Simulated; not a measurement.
# What r²SCAN and CCSD(T) cost for C8H7

C8H7 (SMILES C#CC1C=CC=C[CH+]1) has 15 atoms, and is taken here with a charge of +1 and with spin multiplicity 1. A run at the CCSD(T)/def2-SVP level (147 basis functions) took 37 s, on 4 threads of an Arm Neoverse V1. Every run below took under a minute.

Neighbour distances: C–C 1.22 to 1.48 Å, C–H 1.08 to 1.15 Å. Single points, run with an electronic-structure code. Each one ran with 4 threads of an Arm Neoverse V1.
- MP2 (def2-TZVPP, 346 functions; 8 frozen orbitals): 13 s; energy −307.99018 hartree, correlation energy −1.22213 hartree
- CCSD(T) (def2-SVP, 147 functions; 8 frozen orbitals): 37 s; energy −307.54899 hartree, correlation energy −1.11606 hartree

No cost ratio is given, since the runs differ in settings.

Another geometry was used too. Neighbour distances: C–C 1.20 to 1.47 Å, C–H 1.05 to 1.12 Å. Single point, computed with an electronic-structure code. Settings: def2-SVP (147 functions); no search from other starts. r²SCAN-D4 took 1.8 s on 4 threads of an Arm Neoverse V1. Result: energy −308.25933 hartree.

The CCSD(T)/def2-SVP run was launched with `dft run input.yaml --threads 4 --pin off --max-ram 7830MiB --events-out events.jsonl --progress --plain --runs-dir runs`.

Each time is the wall time of a single run on a host shared with other jobs, which makes it rough. The program was a development build of December 2026, and later builds may differ in speed. Unless noted, its times include a search for a lower state from other starts. Results belong to these settings; their convergence is not shown here.
